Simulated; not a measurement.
# BSiHCl2: results and run times by method

BSiHCl2 (SMILES ClB[Si]Cl) has 5 atoms, and is taken here as neutral and with spin multiplicity 3, which need not be its ground state. A run at the CCSD(T)/def2-TZVP level (148 basis functions) finished in 50 s, on 2 threads of an Intel Xeon Platinum 8259CL (Cascade Lake). Every run below took under a minute.

Neighbour distances: Si–Cl 2.05 Å, B–Cl 1.75 Å, B–Si 1.90 Å, B–H 1.17 Å. Single points, computed with an electronic-structure code. Settings: unrestricted. Each one ran with 2 threads of an Intel Xeon Platinum 8259CL (Cascade Lake).
- r²SCAN-D4 (def2-SVP, 73 functions; no search from other starts): 2.0 s; energy −1234.84256 hartree
- HF (STO-3G, 33 functions): 0.28 s; energy −1219.72959 hartree

No cost ratio is given, since the runs differ in settings.

Another geometry was used too. Neighbour distances: Si–Cl 2.08 Å, B–Cl 1.75 Å, B–Si 1.97 Å, B–H 1.18 Å. Single point, computed with an electronic-structure code. Settings: def2-TZVP (148 functions); unrestricted. CCSD(T) (16 frozen orbitals) took 50 s on 2 threads of an Intel Xeon Platinum 8259CL (Cascade Lake). Result: energy −1233.87545 hartree, correlation energy −0.62071 hartree.

Another geometry was used too. Neighbour distances: Si–Cl 2.14 Å, B–Cl 1.77 Å, B–Si 2.05 Å, B–H 1.19 Å. Single point, computed with an electronic-structure code. Settings: def2-TZVPD (181 functions); unrestricted. PBE0 took 11 s on 2 threads of an Intel Xeon Platinum 8259CL (Cascade Lake). Result: energy −1234.89658 hartree.

The CCSD(T)/def2-TZVP run was launched with `dft run input.yaml --threads 2 --pin off --max-ram 4350MiB --events-out events.jsonl --progress --plain --runs-dir runs`.

Times are wall-clock times, each measured once on a host shared with other jobs, which makes it rough. The times of the program are those of a development build of December 2026. Unless noted, its times include a search for a lower state from other starts. The results hold for the settings shown, and need not be converged.
